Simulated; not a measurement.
# YbRu3B2: results and run times by method

The system is a crystal of composition YbRu3B2. A run at the r²SCAN level (6 atoms, 6×6×6 k mesh) finished in 96 s, on 1 thread of an Intel Xeon at 2.5 GHz (Skylake/Cascade Lake). Every run below took under five minutes.

Starting cell: 6 atoms, space group R3m, edges of 4.348 Å, angles of 86°, 13.60 Å³ per atom. Relaxation of cell and atoms, run with an electronic-structure code. Settings: plane waves to 420 eV with PAW; a 6×6×6 k mesh; no spin polarisation. PBE took 3.8 min on 1 thread of an Intel Xeon at 2.5 GHz (Skylake/Cascade Lake). Result: relaxed volume 14.11 Å³/atom, no gap.

Another cell: 6 atoms, space group R3m, edges of 4.394 Å, angles of 87.9°, 14.12 Å³ per atom. Single point with forces and stress, run with an electronic-structure code. Settings: plane waves to 500 eV with PAW; a 6×6×6 k mesh; no spin polarisation. r²SCAN took 96 s on 1 thread of an Intel Xeon at 2.5 GHz (Skylake/Cascade Lake). Result: no gap, pressure −3.3 GPa, largest force 0.115 eV/Å.

The r²SCAN run was launched with `dft run input.yaml --threads 1 --pin off --max-ram 2560MiB --backend cpu --events-out ev --progress --plain --runs-dir out`.

Times are wall-clock times, each measured once on a host shared with other jobs, which makes it rough. The times of the program are those of a development build of December 2026. The results hold for the settings shown, and need not be converged.
